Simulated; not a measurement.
# How long does r²SCAN take for C2H3Cl2In?

C2H3Cl2In has 8 atoms, and is taken here as neutral and with spin multiplicity 1. A run at the r²SCAN-D4/def2-SVP level (105 basis functions) finished in 2.5 s, on 2 threads of an Arm Neoverse V2. Every run below took under ten seconds.

Neighbour distances: In–Cl 2.45 to 2.92 Å, C–Cl 1.73 Å, C–C 1.32 Å, C–H 1.08 Å. Single points, run with an electronic-structure code. Each one ran with 2 threads of an Arm Neoverse V2.
- r²SCAN-D4 (def2-SVP, 105 functions; no search from other starts; core potential): 2.5 s; energy −1188.21769 hartree, HOMO–LUMO gap 4.11 eV
- HF (STO-3G, 58 functions): 0.58 s; energy −6668.59826 hartree

No ratio is drawn from the two times, since the runs differ in settings.

The r²SCAN-D4/def2-SVP run was launched with `dft run input.yaml --threads 2 --pin off --max-ram 5220MiB --events-out events.jsonl --progress --plain --runs-dir runs`.

Each time is the wall time of a single run on a host shared with other jobs, which makes it rough. The program was a development build of December 2026, and later builds may differ in speed. Unless noted, its times include a search for a lower state from other starts. Results belong to these settings; their convergence is not shown here.
